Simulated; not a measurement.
# The cost of calculations on ZrTa3N4

The system is a crystal of composition ZrTa3N4. A run at the r²SCAN level (8 atoms, 12×12×4 k mesh) finished in 31 s, on 1 thread of an Intel Xeon Platinum 8259CL (Cascade Lake). Every run below took under a minute.

Cell: 8 atoms, space group P-3m1, edges of 2.977, 2.977 and 11.750 Å, angles of 90°, 90° and 120°, 11.27 Å³ per atom. Single points with forces and stress, run with an electronic-structure code. Settings: no spin polarisation. Hardware for each run: 1 thread of an Intel Xeon Platinum 8259CL (Cascade Lake).

| Method | Basis | k mesh | Gap (eV) | Pressure (GPa) | Largest force (eV/Å) | Wall time |
| --- | --- | --- | --- | --- | --- | --- |
| PBE | PAW, 420 eV | 12×12×2 | none | 0.0 | 0.002 | 8.0 s |
| r²SCAN | PAW, 500 eV | 12×12×4 | none | −4.0 | 0.043 | 31 s |

No ratio is drawn from the two times, since the runs differ in settings.

The r²SCAN run was launched with `dft run input.yaml --threads 1 --pin off --max-ram 2560MiB --backend cpu --events-out ev --progress --plain --runs-dir out`.

Each time is the wall time of a single run on a shared host, where other jobs can slow it. The times of the program are those of a development build of December 2026. The results hold for the settings shown, and need not be converged.
